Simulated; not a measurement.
# How long does CCSD(T) take for CH4Sn?

CH4Sn has 6 atoms, and is taken here as neutral and with spin multiplicity 1. A run at the CCSD(T)/def2-TZVPP level (137 basis functions) needed 16 s, on 4 threads of an Intel Xeon at 2.5 GHz. Every run below took under a minute.

Neighbour distances: Sn–C 1.95 Å, Sn–H 1.69 Å, C–H 1.08 Å. Single points, computed with an electronic-structure code. Settings: core potential. Each run used 4 threads of an Intel Xeon at 2.5 GHz.

| Method | Basis | Energy (hartree) | Correlation energy (hartree) | HOMO–LUMO gap (eV) | Wall time | Notes |
| --- | --- | --- | --- | --- | --- | --- |
| BLYP-D4 | def2-TZVPP (137 functions) | −254.66927 | – | – | 1.8 s |  |
| PBE-D4 | def2-TZVPP (137 functions) | −254.67833 | – | – | 1.4 s |  |
| B97M-V | def2-TZVPP (137 functions) | −254.74098 | – | – | 4.9 s |  |
| r²SCAN-D4 | def2-TZVPP (137 functions) | −254.79084 | – | – | 2.5 s |  |
| B3LYP-D4 | def2-TZVPP (137 functions) | −254.82277 | – | – | 2.0 s |  |
| PBE0-D4 | def2-TZVPP (137 functions) | −254.69113 | – | 4.52 | 2.5 s |  |
| ωB97M-V | def2-TZVPP (137 functions) | −254.65396 | – | – | 4.8 s |  |
| B2PLYP | def2-TZVPP (137 functions) | −254.48804 | – | – | 4.9 s | 5 frozen orbitals |
| MP2 | def2-QZVPP (259 functions) | −254.20057 | −0.73455 | – | 11 s | 5 frozen orbitals |
| RPA@PBE | def2-TZVPP (137 functions) | −254.22321 | −0.79194 | – | 4.1 s | 5 frozen orbitals |
| CCSD(T) | def2-TZVPP (137 functions) | −254.00893 | −0.54675 | – | 16 s | 5 frozen orbitals |

With matching settings and hardware, B2PLYP/def2-TZVPP took about 3.4 times as long as PBE-D4/def2-TZVPP, RPA@PBE/def2-TZVPP about 2.9 times and CCSD(T)/def2-TZVPP about 11 times. No ratio to PBE-D4/def2-TZVPP is drawn for MP2/def2-QZVPP, since the runs differ in settings.

The CCSD(T)/def2-TZVPP run was launched with `dft run in.yaml --threads 4 --pin off --events-out ev --progress --plain --max-ram 9574MiB`.

Times are wall-clock times, each measured once on a host shared with other jobs, which makes it rough. The program was a development build of December 2026, and later builds may differ in speed. Unless noted, its times include a search for a lower state from other starts. Results belong to these settings; their convergence is not shown here.
